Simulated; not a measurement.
# NaHg32S32 at 2 levels of theory: results, times and hardware

The system is a supercell of composition NaHg32S32 with a charge of +1 per cell. A run at the HSE06 level (65 atoms, 1×1×1 shifted k mesh) finished in 33 s, on one NVIDIA GB200 GPU and 8 threads of an Arm Neoverse V2. Every run below took under a minute.

Cell: 65 atoms, edges of 11.754 Å, angles of 90°, 24.98 Å³ per atom. Single point with forces, populations and analysis of states, run with an electronic-structure code. Settings: plane waves to 420 eV with PAW; a 1×1×1 shifted k mesh; no spin polarisation; symmetry off. HSE06 took 33 s on one NVIDIA GB200 GPU and 8 threads of an Arm Neoverse V2. Result: gap 1.77 eV, largest force 0.068 eV/Å.

Starting cell: 65 atoms, edges of 11.754 Å, angles of 90°, 24.98 Å³ per atom. Its atoms' positions may differ from those above. Relaxation of the atoms, computed with an electronic-structure code. Further output: populations. Settings: plane waves to 420 eV with PAW; a 1×1×1 shifted k mesh; no spin polarisation; symmetry off. PBEsol took 10 s on one NVIDIA GB200 GPU and 8 threads of an Arm Neoverse V2. Result: gap 0.93 eV.

The HSE06 run was launched with `dft run in.yaml --threads 8 --pin off --max-ram 118750MiB --runs-dir r --events-out ev --progress --plain --backend cuda --devices 0, --max-vram 170GiB`.

Times are wall-clock times, each measured once on a host shared with other jobs, which makes it rough. Other jobs may have used the GPU too. The program was a development build of December 2026, and later builds may differ in speed. Gaps lie between the cell's highest filled and lowest empty level on the k mesh. The results hold for the settings shown, and need not be converged.
